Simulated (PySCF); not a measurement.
# C10H13Br2NO: results and run times by method

C10H13Br2NO (SMILES CNCCc1cc(Br)c(OC)c(Br)c1) has 27 atoms, and is taken here as neutral and with spin multiplicity 1. An NMR calculation at the B3LYP/pcSseg-1 level (351 basis functions) took 6.1 min in PySCF, on 1 thread of an Intel Xeon Platinum 8259CL (Cascade Lake).

Neighbour distances include: C–Br 1.90 Å, C–O 1.37 to 1.42 Å, C–N 1.45 Å, C–C 1.38 to 1.53 Å. NMR calculations, run with PySCF 2.14.0 (with in-house routines). Settings: pcSseg-1 (351 functions); density fitting. Hardware for each run: 1 thread of an Intel Xeon Platinum 8259CL (Cascade Lake).
- PBE: 4.9 min; mean C shielding 76.2 ppm, mean H shielding 28.11 ppm, HOMO–LUMO gap 3.38 eV
- B3LYP: 6.1 min; mean C shielding 73.8 ppm, mean H shielding 28.36 ppm, HOMO–LUMO gap 5.27 eV
- PBE0 (also fields on a grid): 4.0 min; mean C shielding 80.3 ppm, mean H shielding 28.24 ppm, HOMO–LUMO gap 5.65 eV

No ratio to PBE is drawn for B3LYP or PBE0, because of different settings or possibly different loads on the hosts. A busy host probably lengthened the run of B3LYP.

Times are wall-clock times, each measured once on a host shared with other jobs, which makes it rough. Results belong to these settings; their convergence is not shown here.
